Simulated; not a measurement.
# C2H2Ge at 2 levels of theory: results, times and hardware

C2H2Ge (SMILES [CH]1=[Ge]=[CH]1) has 5 atoms, and is taken here as neutral and with spin multiplicity 3, which need not be its ground state. A run at the PBE0/def2-TZVPD level (146 basis functions) needed 35 s, on 2 threads of an Arm Neoverse V2. Every run below took under a minute.

Neighbour distances: Ge–C 1.93 Å, C–C 1.33 Å, C–H 1.09 Å. Single point, run with an electronic-structure code. Settings: def2-TZVPD (146 functions); unrestricted. PBE0 took 35 s on 2 threads of an Arm Neoverse V2. Result: energy −2153.89291 hartree.

Another geometry was used too. Neighbour distances: Ge–C 1.93 Å, C–C 1.34 Å, C–H 1.08 Å. Single point, run with an electronic-structure code. Settings: def2-SVP (70 functions); unrestricted; no search from other starts. r²SCAN-D4 took 2.7 s on 2 threads of an Arm Neoverse V2. Result: energy −2153.84990 hartree.

The PBE0/def2-TZVPD run was launched with `dft run input.yaml --threads 2 --pin off --max-ram 4350MiB --events-out events.jsonl --progress --plain --runs-dir runs`.

Each time is the wall time of a single run on a shared host, where other jobs can slow it. The times of the program are those of a development build of December 2026. Unless noted, its times include a search for a lower state from other starts. The results hold for the settings shown, and need not be converged.
